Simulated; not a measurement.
# C4H6BrCl: results and run times by method

C4H6BrCl (SMILES CC=C(Br)CCl) has 12 atoms, and is taken here as neutral and with spin multiplicity 1. A run at the r²SCAN-D4/def2-SVP level (136 basis functions) needed 1.9 s, on 4 threads of an Arm Neoverse V1. Every run below took under ten seconds.

Neighbour distances: C–Br 1.92 Å, C–Cl 1.80 Å, C–C 1.33 to 1.49 Å, C–H 1.08 to 1.09 Å. Single points, computed with an electronic-structure code. Each one ran with 4 threads of an Arm Neoverse V1.

| Method | Basis | Energy (hartree) | Wall time | Notes |
| --- | --- | --- | --- | --- |
| r²SCAN-D4 | def2-SVP (136 functions) | −3189.66755 | 1.9 s | no search from other starts |
| HF | STO-3G (53 functions) | −3152.33270 | 0.22 s |  |

No cost ratio is given, since the runs differ in settings.

The r²SCAN-D4/def2-SVP run was launched with `dft run input.yaml --threads 4 --pin off --max-ram 7830MiB --events-out events.jsonl --progress --plain --runs-dir runs`.

Each time is the wall time of a single run on a shared host, where other jobs can slow it. The program was a development build of December 2026, and later builds may differ in speed. Unless noted, its times include a search for a lower state from other starts. Results belong to these settings; their convergence is not shown here.
